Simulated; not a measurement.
# TcO2 at 2 levels of theory: results, times and hardware

The system is a crystal of composition TcO2. A run at the r²SCAN level (6 atoms, 6×6×10 k mesh) finished in 54 s, on 2 threads of an Intel Xeon at 2.5 GHz (Skylake/Cascade Lake).

Cell: 6 atoms, space group P4_2/mnm, edges of 4.795, 4.795 and 2.740 Å, angles of 90°, 10.50 Å³ per atom. Single points with forces and stress, computed with an electronic-structure code. Settings: a 6×6×10 k mesh; no spin polarisation.

| Method | Basis | Gap (eV) | Pressure (GPa) | Largest force (eV/Å) | Wall time | Hardware | Notes |
| --- | --- | --- | --- | --- | --- | --- | --- |
| PBE | PAW, 500 eV | none | 6.4 | 0.010 | 2.5 s | 2 threads, Intel Xeon Platinum 8581C (Emerald Rapids) |  |
| r²SCAN | PAW, 600 eV | none | 0.6 | 0.025 | 54 s | 2 threads, Intel Xeon at 2.5 GHz (Skylake/Cascade Lake) | also Bader charges and fields on a grid |

No cost ratio is given, since the runs differ in hardware and settings.

The r²SCAN run was launched with `dft run input.yaml --threads 2 --pin off --max-ram 4096MiB --backend cpu --events-out ev --progress --plain --runs-dir out`.

Each time is the wall time of a single run on a host shared with other jobs, which makes it rough. The program was a development build of December 2026, and later builds may differ in speed. The results hold for the settings shown, and need not be converged.
